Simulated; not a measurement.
# Si5H3: results and run times by method

Si5H3 has 8 atoms, and is taken here with a charge of +1 and with spin multiplicity 1. A run at the CCSD(T)/def2-TZVPP level (252 basis functions) needed 66 s, on 4 threads of an Arm Neoverse V2, building on an earlier run. Every run below took under five minutes.

Neighbour distances: Si–Si 2.22 to 2.56 Å, Si–H 1.50 to 1.70 Å. Single points, run with an electronic-structure code. Settings: no search from other starts; started from an earlier run. Each one ran with 4 threads of an Arm Neoverse V2.
- PBE-D4 (def2-TZVP, 203 functions; also forces): 2.5 s; energy −1448.24278 hartree, HOMO–LUMO gap 2.02 eV
- r²SCAN-D4 (def2-TZVP, 203 functions): 4.8 s; energy −1448.82003 hartree, HOMO–LUMO gap 2.23 eV
- B3LYP-D4 (def2-TZVP, 203 functions): 3.3 s; energy −1449.05099 hartree, HOMO–LUMO gap 3.19 eV
- PBE0-D4 (def2-TZVP, 203 functions): 3.8 s; energy −1448.35714 hartree, HOMO–LUMO gap 3.50 eV
- B2PLYP (def2-TZVP, 203 functions; 25 frozen orbitals): 6.0 s; energy −1448.33079 hartree
- CCSD(T) (def2-TZVPP, 252 functions; 25 frozen orbitals): 66 s; energy −1446.70214 hartree, correlation energy −0.64561 hartree

No ratio to PBE-D4/def2-TZVP is drawn for the higher levels, since the runs differ in settings.

The CCSD(T)/def2-TZVPP run was launched with `dft run in.yaml --threads 4 --pin off --events-out ev --progress --plain --max-ram 4787MiB`.

Each time is the wall time of a single run on a host shared with other jobs, which makes it rough. The times of the program are those of a development build of December 2026. Results belong to these settings; their convergence is not shown here.
